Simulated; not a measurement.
# What r²SCAN and CCSD(T) cost for C6H9NO

C6H9NO (SMILES CC1CC(=CO)C=N1) has 17 atoms, and is taken here as neutral and with spin multiplicity 1. A run at the CCSD(T)/def2-SVP level (157 basis functions) needed 2.2 min, on 2 threads of an Arm Neoverse V1. Every run below took under five minutes.

Neighbour distances include: C–O 1.35 Å, C–N 1.28 to 1.47 Å, C–C 1.35 to 1.56 Å, O–H 0.97 Å. Single points, run with an electronic-structure code. Each one ran with 2 threads of an Arm Neoverse V1.
- MP2 (def2-TZVPP, 374 functions; 8 frozen orbitals): 27 s; energy −363.27861 hartree, correlation energy −1.41995 hartree
- CCSD(T) (def2-SVP, 157 functions; 8 frozen orbitals): 2.2 min; energy −362.71354 hartree, correlation energy −1.26442 hartree

No cost ratio is given, since the runs differ in settings.

Another geometry was used too. Neighbour distances include: C–O 1.36 Å, C–N 1.27 to 1.45 Å, C–C 1.33 to 1.55 Å, O–H 0.96 Å. Single point, computed with an electronic-structure code. Settings: def2-SVP (157 functions); no search from other starts. r²SCAN-D4 took 4.5 s on 2 threads of an Arm Neoverse V1. Result: energy −363.52144 hartree, HOMO–LUMO gap 4.01 eV.

The CCSD(T)/def2-SVP run was launched with `dft run input.yaml --threads 2 --pin off --max-ram 5220MiB --events-out events.jsonl --progress --plain --runs-dir runs`.

Each time is the wall time of a single run on a shared host, where other jobs can slow it. The times of the program are those of a development build of December 2026. Unless noted, its times include a search for a lower state from other starts. Results belong to these settings; their convergence is not shown here.
